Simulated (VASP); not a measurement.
# The cost of calculations on BAsCl2

The system is a slab of composition BAsCl2. A run at the HSE06-D3(BJ) level (4 atoms, 6×6×1 k mesh) finished in 24 min in VASP, with 1 MPI rank on an Intel Xeon Platinum 8375C (Ice Lake).

Cell: 4 atoms, edges of 3.502, 3.502 and 33.293 Å, angles of 90°, 90° and 120°. Single points with forces and stress, run with VASP 6.6.1. Settings: no spin polarisation.
- PBE-D3(BJ) (plane waves to 520 eV with PAW (As, B, Cl); 9×9×1 mesh): 73 s with 1 MPI rank on an Intel Xeon 6975P-C (Granite Rapids); gap 1.67 eV, largest force 0.072 eV/Å
- r²SCAN (plane waves to 460 eV with PAW (As, B, Cl); 9×9×1 mesh; also fields on a grid): 5.5 min with 1 MPI rank on an Intel Xeon; gap 1.95 eV, largest force 0.265 eV/Å
- HSE06-D3(BJ) (plane waves to 420 eV with PAW (As, B, Cl); 6×6×1 mesh): 24 min with 1 MPI rank on an Intel Xeon Platinum 8375C (Ice Lake); gap 2.63 eV, largest force 0.478 eV/Å

No ratio to PBE-D3(BJ) is drawn for r²SCAN or HSE06-D3(BJ), since the runs differ in hardware and settings. The times of r²SCAN and HSE06-D3(BJ) include a first step with PBE, which took 1.9 min and 54 s.

Each step of the HSE06-D3(BJ) run was launched with `mpirun -np 1 vasp_std > vasp.out`.

Times are wall-clock times, each measured once on a shared host, where other jobs can slow it. Gaps lie between the cell's highest filled and lowest empty level on the k mesh. Results belong to these settings; their convergence is not shown here.
